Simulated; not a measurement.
# AgO at 12 levels of theory: results, times and hardware

AgO has 2 atoms, and is taken here with a charge of +1 and with spin multiplicity 5, which need not be its ground state. A run at the CCSDT(Q)/def2-SVP level (45 basis functions) took 4.1 min, on 1 thread of an AMD EPYC. Every run below took under five minutes.

Neighbour distances: Ag–O 2.25 Å. Single points, computed with an electronic-structure code. Settings: def2-SVP (45 functions); unrestricted; core potential. Hardware for each run: 1 thread of an AMD EPYC.

| Method | Energy (hartree) | Correlation energy (hartree) | Wall time | Notes |
| --- | --- | --- | --- | --- |
| PBE | −221.46527 | – | 30 s |  |
| revPBE | −221.57332 | – | 20 s |  |
| r²SCAN | −221.54502 | – | 18 s | also forces |
| HF | −220.41530 | – | 6.0 s |  |
| B3LYP | −221.57598 | – | 7.5 s |  |
| PBE0 | −221.44063 | – | 8.5 s | also forces |
| r²SCANh | −221.52312 | – | 8.5 s |  |
| B2PLYP | −221.24603 | – | 14 s | 5 frozen orbitals |
| RPA@PBE | −220.87667 | −0.57225 | 29 s | 5 frozen orbitals |
| CCSD | −220.82215 | −0.40685 | 63 s | no frozen orbitals |
| CCSD(T) | −220.73495 | −0.31964 | 83 s | 5 frozen orbitals; also forces |
| CCSDT(Q) | −220.73750 | −0.32219 | 4.1 min | 5 frozen orbitals |

No ratio to PBE is drawn for the higher levels, because of different settings or searches for a lower state. CCSDT(Q) lies 2.55 millihartree below CCSD(T). A busy host probably lengthened the runs of PBE, B3LYP and CCSD(T).

The CCSDT(Q) run was launched with `dft run in.yaml --threads 1 --pin off --events-out ev --progress --plain --max-ram 2393MiB`.

Each time is the wall time of a single run on a shared host, where other jobs can slow it. The program was a development build of December 2026, and later builds may differ in speed. Unless noted, its times include a search for a lower state from other starts. Results belong to these settings; their convergence is not shown here.
